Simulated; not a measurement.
# Zn8Se5S3 at 2 levels of theory: results, times and hardware

The system is a periodic cell of composition Zn8Se5S3. A run at the r²SCAN level (64 atoms, 1×1×1 shifted k mesh) finished in 6.9 s, on one NVIDIA GB300 GPU and 8 threads of an Arm Neoverse V2.

Cell: 64 atoms, edges of 11.056 Å, angles of 90°, 21.12 Å³ per atom. Single point with forces, populations and analysis of states, run with an electronic-structure code. Settings: plane waves to 500 eV with PAW; a 1×1×1 shifted k mesh; no spin polarisation; symmetry off. r²SCAN took 6.9 s on one NVIDIA GB300 GPU and 8 threads of an Arm Neoverse V2. Result: gap 3.18 eV, largest force 0.026 eV/Å.

Starting cell: 64 atoms, space group P1, edges of 11.056 Å, angles of 90°, 21.12 Å³ per atom. Relaxation of the atoms and part of the cell, run with an electronic-structure code. Further output: populations. Settings: plane waves to 420 eV with PAW; a 1×1×1 shifted k mesh; no spin polarisation; symmetry off. PBEsol took 8.6 s on one NVIDIA GB300 GPU and 8 threads of an Arm Neoverse V2. Result: relaxed volume 21.12 Å³/atom, gap 2.56 eV.

The r²SCAN run was launched with `dft run in.yaml --threads 8 --pin off --max-ram 118750MiB --runs-dir r --events-out ev --progress --plain --backend cuda --devices 0,`.

Times are wall-clock times, each measured once on a shared host, where other jobs can slow it. Other jobs may have used the GPU too. The times of the program are those of a development build of December 2026. Gaps are read on the k mesh, which can miss the band edges. Results belong to these settings; their convergence is not shown here.
